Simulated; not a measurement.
# MoH4Cl: results and run times by method

The system is a crystal of composition MoH4Cl. A run at the r²SCAN level (6 atoms, 12×12×2 k mesh) took 18 s, on 1 thread of an Arm Neoverse V1. Every run below took under five minutes.

Cell: 6 atoms, space group P3m1, edges of 2.953, 2.953 and 16.849 Å, angles of 90°, 90° and 120°, 21.21 Å³ per atom. Single points with forces and stress, run with an electronic-structure code. Settings: a 12×12×2 k mesh; no spin polarisation. Hardware for each run: 1 thread of an Arm Neoverse V1.

| Method | Basis | Gap (eV) | Pressure (GPa) | Largest force (eV/Å) | Wall time | Notes |
| --- | --- | --- | --- | --- | --- | --- |
| PBE | PAW, 420 eV | none | 0.0 | 0.002 | 1.7 min | also bands on a path, DOS, Bader charges, populations and fields on a grid |
| r²SCAN | PAW, 500 eV | none | −0.7 | 0.225 | 18 s |  |

No ratio is drawn from the two times, since the runs differ in settings.

The r²SCAN run was launched with `dft run input.yaml --threads 1 --pin off --max-ram 2560MiB --backend cpu --events-out ev --progress --plain --runs-dir out`.

Each time is the wall time of a single run on a shared host, where other jobs can slow it. The times of the program are those of a development build of December 2026. Results belong to these settings; their convergence is not shown here.
